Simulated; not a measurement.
# The cost of calculations on Na2Pd2O3

The system is a crystal of composition Na2Pd2O3. A run at the r²SCAN level (7 atoms, 8×8×8 k mesh) took 63 s, on 1 thread of an Arm Neoverse V1.

Cell: 7 atoms, space group P4/mmm, edges of 4.601, 4.601 and 4.133 Å, angles of 90°, 90° and 90.1°, 12.50 Å³ per atom. Single points with forces and stress, computed with an electronic-structure code. Settings: an 8×8×8 k mesh; no spin polarisation. Hardware for each run: 1 thread of an Arm Neoverse V1.

| Method | Basis | Gap (eV) | Pressure (GPa) | Wall time | Notes |
| --- | --- | --- | --- | --- | --- |
| PBE | PAW, 420 eV | none | 0.0 | 2.1 min | also bands on a path, DOS, Bader charges, populations and fields on a grid |
| r²SCAN | PAW, 500 eV | none | −4.6 | 63 s |  |

No ratio is drawn from the two times, since the runs differ in settings.

The r²SCAN run was launched with `dft run input.yaml --threads 1 --pin off --max-ram 2560MiB --backend cpu --events-out ev --progress --plain --runs-dir out`.

Each time is the wall time of a single run on a host shared with other jobs, which makes it rough. The program was a development build of December 2026, and later builds may differ in speed. Results belong to these settings; their convergence is not shown here.
